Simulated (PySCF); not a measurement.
# Timings for C5H5Dy: PBE, B3LYP and more

C5H5Dy has 11 atoms, and is taken here with a charge of +2 and with spin multiplicity 1. A run at the B3LYP level (128 basis functions) took 8.4 s in PySCF, on 2 threads of an Arm Neoverse V1, building on an earlier run.

Neighbour distances: Dy–C 2.50 Å, C–C 1.42 Å, C–H 1.10 Å. Single points with forces, computed with PySCF 2.14.0. Settings: Dy lcecp-1-SVP with ECP55, C def2-SVP, H def2-SVP (128 functions); density fitting; 9 f electrons in the core, outside the multiplicity; started from an earlier run. Hardware for each run: 2 threads of an Arm Neoverse V1.
- PBE: 9.7 s; energy −229.60132 hartree, HOMO–LUMO gap 3.00 eV
- HF: 4.5 s; energy −228.17499 hartree, HOMO–LUMO gap 9.52 eV
- B3LYP: 8.4 s; energy −229.85297 hartree, HOMO–LUMO gap 4.38 eV
- CAM-B3LYP: 12 s; energy −229.68558 hartree, HOMO–LUMO gap 6.89 eV

No ratio to PBE is drawn for B3LYP or CAM-B3LYP, because of a start from an earlier run.

The B3LYP run was launched with `OMP_NUM_THREADS=2 python run.py`.

Each time is the wall time of a single run on a shared host, where other jobs can slow it. The results hold for the settings shown, and need not be converged.
